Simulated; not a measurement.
Ca2RuO3: results and run times by method

The system is a crystal of composition Ca2RuO3. A run at the r²SCAN level (6 atoms, 12×12×12 k mesh) took 3.0 min, on 1 thread of an Intel Xeon at 2.5 GHz (Skylake/Cascade Lake).

Cell: 6 atoms, space group Immm, edges of 6.875 Å, angles of 152.3°, 148.4° and 42.5°, 13.16 Å³ per atom. Single points with forces and stress, run with an electronic-structure code. Settings: a 12×12×12 k mesh; no spin polarisation. Each one ran with 1 thread of an Intel Xeon at 2.5 GHz (Skylake/Cascade Lake).

Method  Basis        Gap (eV)  Pressure (GPa)  Largest force (eV/Å)  Wall time  Notes
PBE     PAW, 420 eV  none      0.0             0.001                 5.0 min    also bands on a path, DOS, Bader charges and populations
r²SCAN  PAW, 500 eV  none      −3.3            0.062                 3.0 min

No cost ratio is given, since the runs differ in settings.

The r²SCAN run was launched with:
    dft run input.yaml --threads 1 --pin off --max-ram 2560MiB --backend cpu --events-out ev --progress --plain --runs-dir out

Times are wall-clock times, each measured once on a shared host, where other jobs can slow it. The times of the program are those of a development build of December 2026. Results belong to these settings; their convergence is not shown here.
